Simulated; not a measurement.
# How long does PBE0 take for La4O6?

La4O6 has 10 atoms, and is taken here with a charge of +1 and with spin multiplicity 2. A run at the PBE0-D4/def2-TZVP level (346 basis functions) finished in 3.9 min, on 4 threads of an Arm Neoverse V1.

Neighbour distances: La–La 3.34 to 4.70 Å, La–O 2.17 to 2.54 Å. Single points, run with an electronic-structure code. Settings: def2-TZVP (346 functions); unrestricted; no search from other starts; core potential. Each one ran with 4 threads of an Arm Neoverse V1.

| Method | Energy (hartree) | Wall time | Notes |
| --- | --- | --- | --- |
| PBE-D4 | −577.93112 | 71 s | started from an earlier run |
| r²SCAN-D4 | −578.14738 | 3.2 min | started from an earlier run |
| PBE0-D4 | −577.77505 | 3.9 min |  |

No ratio to PBE-D4 is drawn for r²SCAN-D4 or PBE0-D4, because of different settings or a start from an earlier run.

The PBE0-D4 run was launched with `dft run in.yaml --threads 4 --pin off --events-out ev --progress --plain --max-ram 6963MiB`.

Each time is the wall time of a single run on a shared host, where other jobs can slow it. The program was a development build of December 2026, and later builds may differ in speed. The results hold for the settings shown, and need not be converged.
